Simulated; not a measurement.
# BSiH3Se: results and run times by method

BSiH3Se (SMILES B[SiH]=[Se]) has 6 atoms, and is taken here as neutral and with spin multiplicity 1. A run at the r²SCAN-D4/def2-SVP level (79 basis functions) took 0.98 s, on 2 threads of an Arm Neoverse V2. Every run below took under ten seconds.

Neighbour distances: Si–Se 2.12 Å, B–Si 1.95 Å, Si–H 1.47 Å, B–H 1.17 Å. Single points, run with an electronic-structure code. Hardware for each run: 2 threads of an Arm Neoverse V2.

| Method | Basis | Energy (hartree) | Wall time | Notes |
| --- | --- | --- | --- | --- |
| r²SCAN-D4 | def2-SVP (79 functions) | −2717.20575 | 0.98 s | no search from other starts |
| HF | STO-3G (35 functions) | −2685.22704 | 0.12 s |  |

No ratio is drawn from the two times, since the runs differ in settings.

The r²SCAN-D4/def2-SVP run was launched with `dft run input.yaml --threads 2 --pin off --max-ram 4350MiB --events-out events.jsonl --progress --plain --runs-dir runs`.

Times are wall-clock times, each measured once on a host shared with other jobs, which makes it rough. The program was a development build of December 2026, and later builds may differ in speed. Unless noted, its times include a search for a lower state from other starts. Results belong to these settings; their convergence is not shown here.
